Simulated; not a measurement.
# What PBE0 and CCSD(T) cost for AlB2H4F

AlB2H4F has 8 atoms, and is taken here as neutral and with spin multiplicity 1. A run at the CCSD(T)/def2-TZVP level (154 basis functions) finished in 12 s, on 2 threads of an Intel Xeon Platinum 8488C (Sapphire Rapids). Every run below took under a minute.

Neighbour distances include: Al–F 1.66 Å, Al–B 2.04 Å, B–B 1.64 Å, Al–H 1.85 Å. Single points, computed with an electronic-structure code. Each run used 2 threads of an Intel Xeon Platinum 8488C (Sapphire Rapids).
- PBE0 (def2-TZVPD, 193 functions; also forces): 2.9 s; energy −394.19342 hartree, HOMO–LUMO gap 5.28 eV, dipole 0.83 D
- CCSD(T) (def2-TZVP, 154 functions; 8 frozen orbitals): 12 s; energy −393.73863 hartree, correlation energy −0.60576 hartree

No cost ratio is given, since the runs differ in settings.

The CCSD(T)/def2-TZVP run was launched with `dft run input.yaml --threads 2 --pin off --max-ram 4350MiB --events-out events.jsonl --progress --plain --runs-dir runs`.

Each time is the wall time of a single run on a host shared with other jobs, which makes it rough. The program was a development build of December 2026, and later builds may differ in speed. Unless noted, its times include a search for a lower state from other starts. Results belong to these settings; their convergence is not shown here.
